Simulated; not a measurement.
C5Ge at 8 levels of theory: results, times and hardware

C5Ge has 6 atoms, and is taken here as neutral and with spin multiplicity 1. A run at the CCSD(T)/def2-TZVPP level (203 basis functions) took 86 s, on 4 threads of an Arm Neoverse V2, building on an earlier run. Every run below took under five minutes.

Neighbour distances: Ge–C 1.99 Å, C–C 1.31 to 1.33 Å. Single points, computed with an electronic-structure code. Settings: no search from other starts; started from an earlier run. Each one ran with 4 threads of an Arm Neoverse V2.

Method        Basis                       Energy (hartree)  Correlation energy (hartree)  HOMO–LUMO gap (eV)  Dipole (D)  Wall time  Notes
BLYP-D4       def2-TZVP (203 functions)   −2267.32189       –                             0.65                –           1.8 s
PBE-D4        def2-TZVP (203 functions)   −2266.74997       –                             0.62                0.47        2.1 s      also forces
r²SCAN-D4     def2-TZVP (203 functions)   −2267.16152       –                             0.84                –           3.6 s
CAM-B3LYP-D4  def2-TZVP (203 functions)   −2267.28226       –                             4.84                –           3.0 s
PBE0-D4       def2-TZVP (203 functions)   −2266.78285       –                             2.45                –           3.7 s
B2PLYP        def2-TZVP (203 functions)   −2266.75385       –                             –                   –           4.4 s      14 frozen orbitals
MP2           def2-TZVP (203 functions)   −2265.38639       −0.96348                      –                   –           3.5 s      14 frozen orbitals
CCSD(T)       def2-TZVPP (203 functions)  −2265.45729       −1.03438                      –                   –           86 s       14 frozen orbitals

No ratio to PBE-D4/def2-TZVP is drawn for the higher levels, since the runs differ in settings.

The CCSD(T)/def2-TZVPP run was launched with:
    dft run in.yaml --threads 4 --pin off --events-out ev --progress --plain --max-ram 4787MiB

Times are wall-clock times, each measured once on a host shared with other jobs, which makes it rough. The times of the program are those of a development build of December 2026. The results hold for the settings shown, and need not be converged.
